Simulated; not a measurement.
# C3H3BrClF at 3 levels of theory: results, times and hardware

C3H3BrClF (SMILES FC=C(Cl)CBr) has 9 atoms, and is taken here as neutral and with spin multiplicity 1. A run at the CCSD(T)/def2-SVP level (121 basis functions) needed 25 s, on 2 threads of an Intel Xeon at 2.7 GHz.

Neighbour distances include: C–Br 1.99 Å, C–Cl 1.74 Å, C–F 1.33 Å, C–C 1.35 to 1.48 Å. Single points, run with an electronic-structure code. Hardware for each run: 2 threads of an Intel Xeon at 2.7 GHz.

| Method | Basis | Energy (hartree) | Correlation energy (hartree) | Wall time | Notes |
| --- | --- | --- | --- | --- | --- |
| MP2 | def2-TZVPP (256 functions) | −3247.96512 | −1.19956 | 11 s | 18 frozen orbitals |
| CCSD(T) | def2-SVP (121 functions) | −3247.05072 | −1.01702 | 25 s | 18 frozen orbitals |

No ratio is drawn from the two times, since the runs differ in settings.

Another geometry was used too. Neighbour distances include: C–Br 1.97 Å, C–Cl 1.73 Å, C–F 1.33 Å, C–C 1.33 to 1.48 Å. Single point, run with an electronic-structure code. Settings: def2-SVP (121 functions); no search from other starts. r²SCAN-D4 took 3.3 s on 2 threads of an Intel Xeon at 2.7 GHz. Result: energy −3249.52341 hartree.

The CCSD(T)/def2-SVP run was launched with `dft run input.yaml --threads 2 --pin off --max-ram 4350MiB --events-out events.jsonl --progress --plain --runs-dir runs`.

Each time is the wall time of a single run on a shared host, where other jobs can slow it. The program was a development build of December 2026, and later builds may differ in speed. Unless noted, its times include a search for a lower state from other starts. The results hold for the settings shown, and need not be converged.
